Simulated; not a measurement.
The cost of calculations on VSi46C48

The system is a supercell of composition VSi46C48 with a charge of −1 per cell. A run at the HSE06 level (95 atoms, 1×1×1 shifted k mesh) needed 4.9 min, on 8 threads of an Intel Xeon 6975P-C (Granite Rapids), building on an earlier run.

Cell: 95 atoms, edges of 10.718, 10.718 and 10.129 Å, angles of 90°, 90° and 120°, 10.61 Å³ per atom. Single points with forces, computed with an electronic-structure code. Settings: spin-polarised; total moment held. Each run used 8 threads of an Intel Xeon 6975P-C (Granite Rapids).

Method  Basis                         k mesh         Gap (eV)  Largest force (eV/Å)  Net moment (μB)  Wall time  Notes
PBE     PAW (an earlier set), 420 eV  2×2×2 shifted  0.71      0.119                 2.00             45 s       started from an earlier run; also populations, field gradients and analysis of states
r²SCAN  PAW (an earlier set), 500 eV  1×1×1 shifted  0.97      0.196                 2.00             24 s
HSE06   PAW (an earlier set), 420 eV  1×1×1 shifted  –         0.632                 –                4.9 min    started from an earlier run; also populations, field gradients and analysis of states

No ratio to PBE is drawn for r²SCAN or HSE06, since the runs differ in settings. At one k point in this cell, the results of HSE06 may be off.

The HSE06 run was launched with:
    dft run input.yaml --threads 8 --pin off --max-ram 19783MiB --backend cpu --events-out ev --progress --plain --runs-dir out

Each time is the wall time of a single run on a host shared with other jobs, which makes it rough. The times of the program are those of a development build of December 2026. With spin, its times can include a search for a lower state. Gaps lie between the cell's highest filled and lowest empty level on the k mesh. Some runs may not have reached the lowest state. The results hold for the settings shown, and need not be converged.
